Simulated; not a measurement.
The cost of calculations on CH7BSi2

CH7BSi2 has 11 atoms, and is taken here with a charge of −1 and with spin multiplicity 2. A run at the ωB97X-V/aug-cc-pVTZ level (353 basis functions) took 77 s, on 2 threads of an Arm Neoverse V1. Every run below took under five minutes.

Neighbour distances include: Si–Si 2.39 Å, Si–C 1.87 to 1.91 Å, B–Si 1.92 to 2.19 Å, Si–H 1.48 to 1.50 Å. Single points, run with an electronic-structure code. Each run used 2 threads of an Arm Neoverse V1.

Method    Basis                        Energy (hartree)  Wall time  Notes
BHLYP-D4  def2-SVPD (144 functions)    −645.85271        7.5 s      restricted open-shell; also forces
ωB97X-V   aug-cc-pVTZ (353 functions)  −646.05544        77 s       unrestricted

No cost ratio is given, since the runs differ in settings.

The ωB97X-V/aug-cc-pVTZ run was launched with:
    dft run in.yaml --threads 2 --pin off --events-out ev --progress --plain --max-ram 4352MiB

Each time is the wall time of a single run on a shared host, where other jobs can slow it. The program was a development build of December 2026, and later builds may differ in speed. Unless noted, its times include a search for a lower state from other starts. Results belong to these settings; their convergence is not shown here.
